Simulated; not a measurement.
# Ti23HO48 at 2 levels of theory: results, times and hardware

The system is a supercell of composition Ti23HO48 with a charge of −1 per cell. A run at the HSE06 level (72 atoms, 1×1×1 shifted k mesh) took 9.4 min, on 7 threads of an Arm Neoverse V2. Every run below took under ten minutes.

Starting cell: 72 atoms, edges of 9.183, 9.183 and 8.817 Å, angles of 90°, 10.33 Å³ per atom. Relaxation of the atoms, computed with an electronic-structure code. Further output: populations. Settings: plane waves to 420 eV with PAW; a 1×1×1 shifted k mesh; no spin polarisation; symmetry off. PBEsol took 3.0 min on 7 threads of an Arm Neoverse V2. Result: gap 0.34 eV.

Cell: 72 atoms, edges of 9.183, 9.183 and 8.817 Å, angles of 90°, 10.33 Å³ per atom. Its atoms' positions may differ from those above. Single point with forces, populations and analysis of states, computed with an electronic-structure code. Settings: plane waves to 420 eV with PAW; a 1×1×1 shifted k mesh; no spin polarisation; symmetry off. HSE06 took 9.4 min on 7 threads of an Arm Neoverse V2. Result: gap 0.56 eV, largest force 0.766 eV/Å.

At one k point in this cell, the results of HSE06 may be off. The forces show that the atoms are well away from equilibrium.

The HSE06 run was launched with `dft run in.yaml --threads 7 --pin off --max-ram 13300MiB --runs-dir r --events-out ev --progress --plain`.

Times are wall-clock times, each measured once on a host shared with other jobs, which makes it rough. The times of the program are those of a development build of December 2026. Gaps lie between the cell's highest filled and lowest empty level on the k mesh. The 1×1×1 mesh is coarse, and a denser one would cost more. Results belong to these settings; their convergence is not shown here.
